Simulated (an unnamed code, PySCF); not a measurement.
# How long does B3LYP take for C5H5BrN2?

C5H5BrN2 (SMILES Cc1ccc(Br)nn1) has 13 atoms, and is taken here as neutral and with spin multiplicity 1. A TDDFT calculation at the B3LYP/def2-SVPD level (221 basis functions) needed 53 s in PySCF, on 1 thread of an Intel Xeon Platinum 8488C (Sapphire Rapids).

Neighbour distances include: C–Br 1.89 Å, N–N 1.30 Å, C–N 1.31 to 1.32 Å, C–C 1.38 to 1.49 Å. Single points, run with the unnamed code. Each one ran with 4 threads of an Arm Neoverse V1.
- r²SCAN-D4 (def2-SVP, 155 functions; no search from other starts): energy −2876.44709 hartree
- HF (STO-3G, 58 functions): energy −2842.03531 hartree

Neighbour distances include: C–Br 1.89 Å, N–N 1.30 Å, C–N 1.31 to 1.32 Å, C–C 1.38 to 1.49 Å. TDDFT calculation with polarisability, computed with PySCF 2.14.0 (with in-house routines). Settings: def2-SVPD (221 functions); density fitting. B3LYP (8 singlets and 3 triplets) took 53 s on 1 thread of an Intel Xeon Platinum 8488C (Sapphire Rapids). Result: lowest singlet excitation 3.42 eV, HOMO–LUMO gap 4.72 eV.

The r²SCAN-D4/def2-SVP run was launched with `dft run input.yaml --threads 4 --pin off --max-ram 7830MiB --events-out events.jsonl --progress --plain --runs-dir runs`.

Each time is the wall time of a single run on a host shared with other jobs, which makes it rough. The unnamed code was a development build of December 2026. The results hold for the settings shown, and need not be converged.
